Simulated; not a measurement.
CH4BBrFN at 11 levels of theory: results, times and hardware

CH4BBrFN (SMILES FCNBBr) has 9 atoms, and is taken here as neutral and with spin multiplicity 1. A run at the CCSD(T)/def2-TZVPP level (228 basis functions) took 3.1 min, on 4 threads of an Arm Neoverse V2. Every run below took under five minutes.

Neighbour distances include: B–Br 1.92 Å, C–F 1.38 Å, C–N 1.42 Å, B–N 1.39 Å. Single points, computed with an electronic-structure code. Hardware for each run: 4 threads of an Arm Neoverse V2.

Method     Basis                       Energy (hartree)  Correlation energy (hartree)  HOMO–LUMO gap (eV)  Dipole (D)  Wall time  Notes
LDA        def2-TZVPP (228 functions)  −2788.98746       –                             5.45                –           1.1 s
revPBE-D4  def2-TZVPP (228 functions)  −2794.00561       –                             5.62                –           1.9 s
B97M-V     def2-TZVPP (228 functions)  −2793.78179       –                             6.33                –           10 s
r²SCAN-D4  def2-TZVPP (228 functions)  −2794.15366       –                             6.21                2.13        4.8 s      also forces
BHLYP-D4   def2-TZVPP (228 functions)  −2794.17569       –                             10.01               –           3.0 s
HSE06-D4   def2-TZVPP (228 functions)  −2793.73955       –                             7.05                –           3.1 s
PBE0-D4    def2-TZVPP (228 functions)  −2793.74634       –                             7.83                –           2.8 s
PBE-QIDH   def2-TZVPP (228 functions)  −2793.40388       –                             –                   –           5.5 s      13 frozen orbitals
MP2        def2-QZVPP (437 functions)  −2792.79044       −1.37486                      –                   –           21 s       13 frozen orbitals
RPA@PBE    def2-TZVPP (228 functions)  −2792.85714       −1.55975                      –                   –           4.7 s      13 frozen orbitals
CCSD(T)    def2-TZVPP (228 functions)  −2792.42085       −1.06438                      –                   –           3.1 min    13 frozen orbitals

At the same numerical settings on the same kind of machine, PBE-QIDH/def2-TZVPP took about 5.0 times as long as LDA/def2-TZVPP, RPA@PBE/def2-TZVPP about 4.3 times and CCSD(T)/def2-TZVPP about 170 times. No ratio to LDA/def2-TZVPP is drawn for r²SCAN-D4/def2-TZVPP or MP2/def2-QZVPP, since the runs differ in settings.

The CCSD(T)/def2-TZVPP run was launched with:
    dft run in.yaml --threads 4 --pin off --events-out ev --progress --plain --max-ram 10444MiB

Times are wall-clock times, each measured once on a shared host, where other jobs can slow it. The program was a development build of December 2026, and later builds may differ in speed. Unless noted, its times include a search for a lower state from other starts. Results belong to these settings; their convergence is not shown here.
